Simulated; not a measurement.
# Timings for NaNbO3: PBE, r²SCAN and more

The system is a periodic cell of composition NaNbO3. A relaxation of cell and atoms at the r²SCAN level (40 atoms, 6×6×2 k mesh) finished in 15 min, on 8 threads of an Intel Xeon at 2.5 GHz (Skylake/Cascade Lake).

Starting cell: 40 atoms, space group Pbcm, edges of 5.569, 5.647 and 15.587 Å, angles of 90°, 12.25 Å³ per atom. Relaxations of cell and atoms, computed with an electronic-structure code. Settings: a 6×6×2 k mesh; no spin polarisation. Each run used 8 threads of an Intel Xeon at 2.5 GHz (Skylake/Cascade Lake).

| Method | Basis | Relaxed volume (Å³/atom) | Gap (eV) | Wall time |
| --- | --- | --- | --- | --- |
| PBE-D3(BJ) | PAW, 420 eV | 11.91 | 2.49 | 9.7 min |
| PBEsol | PAW, 420 eV | 11.83 | 2.35 | 10 min |
| r²SCAN | PAW, 500 eV | 11.86 | 2.90 | 15 min |

No ratio to PBE-D3(BJ) is drawn for r²SCAN, since the runs differ in settings.

The r²SCAN run was launched with `dft run input.yaml --threads 8 --pin off --max-ram 22528MiB --backend cpu --events-out ev --progress --plain --runs-dir out`.

Each time is the wall time of a single run on a host shared with other jobs, which makes it rough. The times of the program are those of a development build of December 2026. Gaps are read on the k mesh, which can miss the band edges. The results hold for the settings shown, and need not be converged.
